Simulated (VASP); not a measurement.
# How long does r²SCAN take for Cr3Cu?

The system is a crystal of composition Cr3Cu. A run at the r²SCAN+U level (8 atoms, 4×4×4 k mesh) needed 15 min in VASP, with 1 MPI rank on an AMD EPYC 7R43 (Zen 3).

Cell: 8 atoms, space group Pm-3n, edges of 4.637 Å, angles of 90°, 12.47 Å³ per atom. Single points, computed with VASP 6.6.1. Settings: no spin polarisation. Each one ran with 1 MPI rank on an AMD EPYC 7R43 (Zen 3).

| Method | Basis | k mesh | Gap (eV) | Pressure (GPa) | Wall time | Notes |
| --- | --- | --- | --- | --- | --- | --- |
| PBE+U | PAW (Cr_pv, Cu), 600 eV | 4×4×4 shifted | none | −8.3 | 49 s | U = 4.6 eV on Cr, 3.06 eV on Cu |
| r²SCAN+U | PAW (Cr_pv, Cu), 660 eV | 4×4×4 | none | −11.8 | 15 min | U = 4.6 eV on Cr, 3.06 eV on Cu |

No ratio is drawn from the two times, since the runs differ in settings. The time of r²SCAN+U includes a first step with PBE, which took 81 s.

Each step of the r²SCAN+U run was launched with `mpirun -np 1 vasp_std > vasp.out`.

Each time is the wall time of a single run on a shared host, where other jobs can slow it. Results belong to these settings; their convergence is not shown here.
